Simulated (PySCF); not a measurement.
# What KT3 and PBE0 cost for C12H23OP

C12H23OP (SMILES O=[PH](CC1CCCC1)CC1CCCC1) has 37 atoms, and is taken here as neutral and with spin multiplicity 1. An NMR calculation at the PBE0/pcSseg-2 level (833 basis functions) needed 99 s in PySCF, on 2 threads of an Arm Neoverse V1. Every run below took under five minutes.

Neighbour distances include: P–O 1.50 Å, C–P 1.82 to 1.83 Å, C–C 1.52 to 1.55 Å, P–H 1.43 Å. NMR calculations, computed with PySCF 2.14.0 (with in-house routines). Settings: pcSseg-2 (833 functions); density fitting. Each run used 2 threads of an Arm Neoverse V1.

| Method | Mean C shielding (ppm) | Mean H shielding (ppm) | HOMO–LUMO gap (eV) | Wall time |
| --- | --- | --- | --- | --- |
| KT3 | 145.9 | 29.42 | 5.45 | 57 s |
| PBE0 | 149.4 | 29.38 | 7.60 | 99 s |

No cost ratio is given, since the runs differ in settings.

Each time is the wall time of a single run on a shared host, where other jobs can slow it. Results belong to these settings; their convergence is not shown here.
